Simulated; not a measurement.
# The cost of calculations on CH6GeO2

CH6GeO2 has 10 atoms, and is taken here with a charge of +1 and with spin multiplicity 2. A run at the ωB97X-V/pcseg-2 level (217 basis functions) took 14 s, on 4 threads of an AMD EPYC 7B13 (Zen 3). Every run below took under a minute.

Neighbour distances include: Ge–O 1.78 Å, C–O 1.38 to 1.40 Å, Ge–H 1.53 to 1.54 Å, O–H 0.96 Å. Single points, run with an electronic-structure code. Settings: unrestricted. Each run used 4 threads of an AMD EPYC 7B13 (Zen 3).
- r²SCAN (6-31G*, 86 functions; scalar-relativistic; also forces): 9.0 s; energy −2285.89289 hartree
- ωB97X-V (pcseg-2, 217 functions): 14 s; energy −2268.65515 hartree

No ratio is drawn from the two times, since the runs differ in settings.

The ωB97X-V/pcseg-2 run was launched with `dft run in.yaml --threads 4 --pin off --events-out ev --progress --plain --max-ram 10444MiB`.

Each time is the wall time of a single run on a host shared with other jobs, which makes it rough. The program was a development build of December 2026, and later builds may differ in speed. Unless noted, its times include a search for a lower state from other starts. Results belong to these settings; their convergence is not shown here.
